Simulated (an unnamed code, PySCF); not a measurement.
# How long does MP2 take for C2H11NSi2?

C2H11NSi2 (SMILES CC[SiH2]N[SiH3]) has 16 atoms, and is taken here as neutral and with spin multiplicity 1. A run at the MP2/def2-TZVPP level (331 basis functions) finished in 10 s in the unnamed code, on 4 threads of an Arm Neoverse V1.

Neighbour distances include: Si–N 1.74 to 1.75 Å, Si–C 1.88 Å, C–C 1.53 Å, Si–H 1.49 to 1.50 Å. NMR calculations, run with PySCF 2.14.0 (with in-house routines). Settings: density fitting. Each one ran with 1 thread of an Arm Neoverse V2.
- KT2 (pcSseg-2, 348 functions): mean C shielding 171.6 ppm, mean H shielding 28.59 ppm, HOMO–LUMO gap 5.08 eV
- PBE0 (pcSseg-1, 154 functions; continuum solvent, chloroform): mean C shielding 175.9 ppm, mean H shielding 28.80 ppm, HOMO–LUMO gap 7.66 eV

Another geometry was used too. Neighbour distances include: Si–N 1.75 to 1.76 Å, Si–C 1.89 Å, C–C 1.53 Å, Si–H 1.50 to 1.51 Å. Single points, run with the unnamed code. Each run used 4 threads of an Arm Neoverse V1.
- MP2 (def2-TZVPP, 331 functions; 13 frozen orbitals): 10 s; energy −715.41042 hartree, correlation energy −0.82396 hartree
- CCSD(T) (def2-SVP, 133 functions; 13 frozen orbitals): 15 s; energy −714.98628 hartree, correlation energy −0.76167 hartree

No cost ratio is given, since the runs differ in settings.

Another geometry was used too. Neighbour distances include: Si–N 1.73 to 1.74 Å, Si–C 1.90 Å, C–C 1.52 Å, Si–H 1.46 to 1.47 Å. Single point, run with the unnamed code. Settings: def2-SVP (133 functions); no search from other starts. r²SCAN-D4 took 1.9 s on 4 threads of an Arm Neoverse V1. Result: energy −716.18768 hartree.

The MP2/def2-TZVPP run was launched with `dft run input.yaml --threads 4 --pin off --max-ram 7830MiB --events-out events.jsonl --progress --plain --runs-dir runs`.

Each time is the wall time of a single run on a host shared with other jobs, which makes it rough. The unnamed code was a development build of December 2026, and later builds may differ in speed. Unless noted, its times include a search for a lower state from other starts. Results belong to these settings; their convergence is not shown here.
